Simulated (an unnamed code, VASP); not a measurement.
# CaLaAl3O7: results and run times by method

The system is a periodic cell of composition CaLaAl3O7. A run at the r²SCAN level (24 atoms, 5×3×3 k mesh) needed 2.0 min in the unnamed code, on 1 thread of an Intel Xeon Platinum 8375C (Ice Lake).

Cell: 24 atoms, space group P2_1, edges of 5.206, 7.875 and 7.871 Å, angles of 90°, 90.8° and 90°, 13.45 Å³ per atom. Single points with forces, stress, populations and field gradients, computed with the unnamed code. Settings: a 5×3×3 k mesh; no spin polarisation. Hardware for each run: 1 thread of an Intel Xeon Platinum 8375C (Ice Lake).

| Method | Basis | Gap (eV) | Pressure (GPa) | Largest force (eV/Å) | Wall time |
| --- | --- | --- | --- | --- | --- |
| PBE | PAW, 420 eV | 4.40 | 0.0 | 0.153 | 60 s |
| r²SCAN | PAW, 500 eV | 4.97 | −3.7 | 0.400 | 2.0 min |

No cost ratio is given, since the runs differ in settings.

The cell is the same as above. Single point with forces, stress and field gradients, computed with VASP 6.6.1. Settings: plane waves to 580 eV with PAW (Al, Ca_sv, La, O); a 5×3×3 k mesh; no spin polarisation. r²SCAN result: gap 4.97 eV, pressure −3.8 GPa, largest force 0.375 eV/Å.

The r²SCAN (unnamed code) run was launched with `dft run input.yaml --threads 1 --pin off --max-ram 2560MiB --backend cpu --events-out ev --progress --plain --runs-dir out`.

Times are wall-clock times, each measured once on a host shared with other jobs, which makes it rough. The times of the unnamed code are those of a development build of December 2026. Gaps are read on the k mesh, which can miss the band edges. The results hold for the settings shown, and need not be converged.
